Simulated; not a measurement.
SiH2Se2Cl2 at 2 levels of theory: results, times and hardware

SiH2Se2Cl2 (SMILES Cl[Se][SiH](Cl)[SeH]) has 7 atoms, and is taken here as neutral and with spin multiplicity 1. A run at the r²SCAN-D4/def2-SVP level (128 basis functions) needed 2.8 s, on 2 threads of an Arm Neoverse V1. Every run below took under ten seconds.

Neighbour distances include: Se–Cl 2.13 Å, Si–Se 2.28 to 2.32 Å, Si–Cl 2.00 Å, Se–H 1.44 Å. Single points, computed with an electronic-structure code. Each one ran with 2 threads of an Arm Neoverse V1.

Method     Basis                     Energy (hartree)  HOMO–LUMO gap (eV)  Wall time  Notes
r²SCAN-D4  def2-SVP (128 functions)  −6013.24483       3.02                2.8 s      no search from other starts
HF         STO-3G (65 functions)     −5943.16063       –                   0.52 s

No cost ratio is given, since the runs differ in settings.

The r²SCAN-D4/def2-SVP run was launched with:
    dft run input.yaml --threads 2 --pin off --max-ram 6090MiB --events-out events.jsonl --progress --plain --runs-dir runs

Times are wall-clock times, each measured once on a host shared with other jobs, which makes it rough. The times of the program are those of a development build of December 2026. Unless noted, its times include a search for a lower state from other starts. Results belong to these settings; their convergence is not shown here.
